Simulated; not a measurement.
# How long does PBE0 take for CH3FInSi?

CH3FInSi (SMILES C[Si+](F)[In]) has 7 atoms, and is taken here with a charge of +1 and with spin multiplicity 3, which need not be its ground state. A run at the PBE0/def2-TZVPD level (203 basis functions) finished in 11 s, on 1 thread of an Intel Xeon 6975P-C (Granite Rapids). Every run below took under a minute.

Neighbour distances: In–Si 3.03 Å, Si–F 1.71 Å, Si–C 1.96 Å, C–H 1.08 to 1.09 Å. Single points, run with an electronic-structure code. Settings: unrestricted. Each run used 1 thread of an Intel Xeon 6975P-C (Granite Rapids).

| Method | Basis | Energy (hartree) | Wall time | Notes |
| --- | --- | --- | --- | --- |
| r²SCAN-D4 | def2-SVP (87 functions) | −618.90788 | 2.6 s | no search from other starts; core potential |
| HF | STO-3G (49 functions) | −6105.47333 | 2.0 s |  |

No ratio is drawn from the two times, since the runs differ in settings.

Another geometry was used too. Neighbour distances: In–Si 3.14 Å, Si–F 1.70 Å, Si–C 1.86 Å, C–H 1.11 Å. Single point, computed with an electronic-structure code. Settings: def2-TZVPD (203 functions); unrestricted; core potential. PBE0 took 11 s on 1 thread of an Intel Xeon 6975P-C (Granite Rapids). Result: energy −618.93083 hartree.

The PBE0/def2-TZVPD run was launched with `dft run input.yaml --threads 1 --pin off --max-ram 2610MiB --events-out events.jsonl --progress --plain --runs-dir runs`.

Each time is the wall time of a single run on a host shared with other jobs, which makes it rough. The program was a development build of December 2026, and later builds may differ in speed. Unless noted, its times include a search for a lower state from other starts. The results hold for the settings shown, and need not be converged.
